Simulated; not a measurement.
# How long does r²SCAN take for Pb8SeS7?

The system is a periodic cell of composition Pb8SeS7. A run at the r²SCAN level (64 atoms, 1×1×1 shifted k mesh) finished in 9.6 s, on one NVIDIA H100 GPU and 4 threads of an AMD EPYC 7R13 (Zen 3).

Cell: 64 atoms, space group Pm, edges of 11.848 Å, angles of 90°, 25.99 Å³ per atom. Single point with forces, populations and analysis of states, run with an electronic-structure code. Settings: plane waves to 500 eV with PAW; a 1×1×1 shifted k mesh; no spin polarisation; symmetry off. r²SCAN took 9.6 s on one NVIDIA H100 GPU and 4 threads of an AMD EPYC 7R13 (Zen 3). Result: gap 1.75 eV, largest force 0.013 eV/Å.

Starting cell: 64 atoms, space group P1, edges of 11.848 Å, angles of 90°, 25.99 Å³ per atom. Relaxation of the atoms and part of the cell, run with an electronic-structure code. Further output: populations. Settings: plane waves to 420 eV with PAW; a 1×1×1 shifted k mesh; no spin polarisation; symmetry off. PBEsol took 13 s on one NVIDIA H100 GPU and 4 threads of an AMD EPYC 7R13 (Zen 3). Result: relaxed volume 25.99 Å³/atom, gap 1.50 eV.

The r²SCAN run was launched with `dft run in.yaml --threads 4 --pin off --max-ram 58900MiB --runs-dir r --events-out ev --progress --plain --backend cuda --devices 0, --max-vram 37GiB`.

Each time is the wall time of a single run on a shared host, where other jobs can slow it. Other jobs may have used the GPU too. The times of the program are those of a development build of December 2026. Gaps are read on the k mesh, which can miss the band edges. Results belong to these settings; their convergence is not shown here.
